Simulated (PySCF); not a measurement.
# EuH12O6: results and run times by method

EuH12O6 has 19 atoms, and is taken here with a charge of +3 and with spin multiplicity 1. A run at the CAM-B3LYP level (177 basis functions) took 18 s in PySCF, on 4 threads of an Arm Neoverse V2, building on an earlier run.

Neighbour distances: Eu–O 2.40 Å, O–H 0.99 Å. Single points with forces, run with PySCF 2.14.0. Settings: Eu lcecp-1-SVP with ECP52, O def2-SVP, H def2-SVP (177 functions); density fitting; 6 f electrons in the core, outside the multiplicity; started from an earlier run. Each one ran with 4 threads of an Arm Neoverse V2.
- revPBE: 12 s; energy −492.61736 hartree, HOMO–LUMO gap 6.76 eV
- M06-L: 23 s; energy −492.68996 hartree, HOMO–LUMO gap 7.53 eV
- HF: 5.8 s; energy −489.98001 hartree, HOMO–LUMO gap 18.14 eV
- CAM-B3LYP: 18 s; energy −492.55522 hartree, HOMO–LUMO gap 12.31 eV

No ratio to revPBE is drawn for M06-L or CAM-B3LYP, because of a start from an earlier run.

The CAM-B3LYP run was launched with `OMP_NUM_THREADS=4 python run.py`.

Times are wall-clock times, each measured once on a shared host, where other jobs can slow it. The results hold for the settings shown, and need not be converged.
